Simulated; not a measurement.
# What PBE and r²SCAN cost for NaH3SO5

The system is a crystal of composition NaH3SO5. A run at the r²SCAN level (20 atoms, 5×5×4 k mesh) finished in 2.5 min, on 1 thread of an Arm Neoverse V1.

Cell: 20 atoms, space group Cc, edges of 5.611, 5.611 and 8.028 Å, angles of 108.9°, 108.9° and 90.2°, 11.22 Å³ per atom. Single points with forces, stress, populations and field gradients, run with an electronic-structure code. Settings: a 5×5×4 k mesh; no spin polarisation. Each one ran with 1 thread of an Arm Neoverse V1.

| Method | Basis | Gap (eV) | Pressure (GPa) | Largest force (eV/Å) | Wall time | Notes |
| --- | --- | --- | --- | --- | --- | --- |
| PBE | PAW, 420 eV | 5.38 | 0.7 | 0.372 | 70 s |  |
| r²SCAN | PAW, 500 eV | 5.98 | −3.5 | 0.655 | 2.5 min | also fields on a grid |

No cost ratio is given, since the runs differ in settings.

The r²SCAN run was launched with `dft run input.yaml --threads 1 --pin off --max-ram 2560MiB --backend cpu --events-out ev --progress --plain --runs-dir out`.

Each time is the wall time of a single run on a shared host, where other jobs can slow it. The program was a development build of December 2026, and later builds may differ in speed. Gaps are read on the k mesh, which can miss the band edges. The results hold for the settings shown, and need not be converged.
